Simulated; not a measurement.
# What r²SCAN and PBE0 cost for CHLiOZn

CHLiOZn has 5 atoms, and is taken here as neutral and with spin multiplicity 3, which need not be its ground state. A run at the PBE0/def2-TZVPD level (154 basis functions) needed 57 s, on 1 thread of an Arm Neoverse N1. Every run below took under a minute.

Neighbour distances include: Li–Zn 2.81 Å, C–O 1.25 Å, Li–O 1.79 Å, Li–C 1.88 Å. Single point, run with an electronic-structure code. Settings: def2-TZVPD (154 functions); unrestricted. PBE0 took 57 s on 1 thread of an Arm Neoverse N1. Result: energy −1900.40409 hartree.

Another geometry was used too. Neighbour distances include: Li–Zn 2.46 Å, C–O 1.27 Å, Li–O 1.93 Å, Li–C 1.93 Å. Single point, run with an electronic-structure code. Settings: def2-SVP (73 functions); unrestricted; no search from other starts. r²SCAN-D4 took 8.4 s on 1 thread of an Arm Neoverse N1. Result: energy −1900.30784 hartree.

The PBE0/def2-TZVPD run was launched with `dft run input.yaml --threads 1 --pin off --max-ram 2610MiB --events-out events.jsonl --progress --plain --runs-dir runs`.

Times are wall-clock times, each measured once on a host shared with other jobs, which makes it rough. The program was a development build of December 2026, and later builds may differ in speed. Unless noted, its times include a search for a lower state from other starts. The results hold for the settings shown, and need not be converged.
